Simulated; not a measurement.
# Timings for CH3OS: PBE and r²SCAN

CH3OS has 6 atoms, and is taken here as neutral and with spin multiplicity 2. A geometry optimisation at the r²SCAN/def2-SVP level (61 basis functions) finished in 29 s, on 2 threads of an Arm Neoverse V1. Every run below took under a minute.

Neighbour distances at the start: C–S 1.94 Å, C–O 1.25 Å, S–H 1.33 to 1.38 Å, C–H 1.11 Å. Geometry optimisation, computed with an electronic-structure code. Settings: def2-SVP (61 functions); unrestricted. r²SCAN took 29 s on 2 threads of an Arm Neoverse V1. Result: energy −512.91618 hartree, dipole 1.60 D.

Neighbour distances at the start: C–S 1.83 Å, C–O 1.33 Å, S–H 1.34 to 1.36 Å, C–H 1.10 Å. Geometry optimisation, computed with an electronic-structure code. Settings: def2-SVP (61 functions); unrestricted. PBE-D4 took 23 s on 2 threads of an Arm Neoverse V2. Result: energy −512.71195 hartree, dipole 1.33 D.

The r²SCAN run was launched with `dft run input.yaml --threads 2 --pin off --max-ram 3072MiB --backend cpu --events-out ev --progress --plain --runs-dir out`.

Each time is the wall time of a single run on a host shared with other jobs, which makes it rough. The program was a development build of December 2026, and later builds may differ in speed. Unless noted, its times include a search for a lower state from other starts. The results hold for the settings shown, and need not be converged.
